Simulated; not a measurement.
Timings for CH10AlNO5S: PBE, RPA@PBE and more

CH10AlNO5S has 19 atoms, and is taken here with a charge of +2 and with spin multiplicity 1. A run at the RPA@PBE/def2-TZVP level (351 basis functions) finished in 15 s, on 4 threads of an Arm Neoverse V2, building on an earlier run. Every run below took under a minute.

Neighbour distances include: C–S 1.57 Å, Al–O 1.97 to 2.00 Å, Al–N 1.79 Å, C–N 1.23 Å. Single points, run with an electronic-structure code. Settings: no search from other starts. Each one ran with 4 threads of an Arm Neoverse V2.

Method        Basis                      Energy (hartree)  Correlation energy (hartree)  HOMO–LUMO gap (eV)  Wall time  Notes
LDA           def2-TZVP (351 functions)  −1109.52176       –                             2.95                2.7 s      started from an earlier run
PBE-D4        def2-TZVP (351 functions)  −1114.64948       –                             2.87                5.5 s      started from an earlier run; also forces
r²SCAN-D4     def2-TZVP (351 functions)  −1115.18269       –                             3.77                9.0 s      started from an earlier run
HF            STO-3G (63 functions)      −1098.15479       –                             12.10               0.30 s
CAM-B3LYP-D4  def2-TZVP (351 functions)  −1115.32158       –                             6.89                9.5 s      started from an earlier run
PBE0-D4       def2-TZVP (351 functions)  −1114.70310       –                             4.90                8.5 s      started from an earlier run
ωB97X-V       def2-TZVP (351 functions)  −1115.19295       –                             9.03                19 s       started from an earlier run
MP2           def2-TZVP (351 functions)  −1113.60590       −1.82828                      –                   9.5 s      17 frozen orbitals; started from an earlier run
RPA@PBE       def2-TZVP (351 functions)  −1114.48756       −2.81105                      –                   15 s       17 frozen orbitals; started from an earlier run

No ratio to PBE-D4/def2-TZVP is drawn for the higher levels, since the runs differ in settings.

The RPA@PBE/def2-TZVP run was launched with:
    dft run in.yaml --threads 4 --pin off --events-out ev --progress --plain --max-ram 8704MiB

Each time is the wall time of a single run on a shared host, where other jobs can slow it. The times of the program are those of a development build of December 2026. The results hold for the settings shown, and need not be converged.
